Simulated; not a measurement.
# CH4ClFO3W at 3 levels of theory: results, times and hardware

CH4ClFO3W has 11 atoms, and is taken here with a charge of +1 and with spin multiplicity 2. A run at the RPA@HF/def2-SVPD level (206 basis functions) took 3.0 min, on 4 threads of an Arm Neoverse V2. Every run below took under five minutes.

Neighbour distances include: W–Cl 2.31 Å, W–F 1.88 Å, W–O 1.68 to 1.91 Å, C–O 1.40 Å. Single points, computed with an electronic-structure code. Settings: def2-SVPD (206 functions); unrestricted; core potential. Each one ran with 4 threads of an Arm Neoverse V2.
- LDA (density fitting): 16 s; energy −888.59037 hartree
- RPA@HF (10 frozen orbitals): 3.0 min; energy −890.96090 hartree, correlation energy −1.48537 hartree

No ratio is drawn from the two times, since the runs differ in settings. ⟨S²⟩ of the unrestricted determinant reaches 1.10, against 0.75 for a pure spin state.

Another geometry was used too. Neighbour distances include: W–Cl 2.33 Å, W–F 1.88 Å, W–O 1.68 to 1.89 Å, C–O 1.39 Å. Single point, run with an electronic-structure code. Settings: def2-SVPD (206 functions); unrestricted; core potential. PBE0 took 77 s on 2 threads of an Arm Neoverse V2. Result: energy −892.19723 hartree.

The RPA@HF run was launched with `dft run in.yaml --threads 4 --pin off --events-out ev --progress --plain --max-ram 11315MiB`.

Times are wall-clock times, each measured once on a host shared with other jobs, which makes it rough. The program was a development build of December 2026, and later builds may differ in speed. Unless noted, its times include a search for a lower state from other starts. Results belong to these settings; their convergence is not shown here.
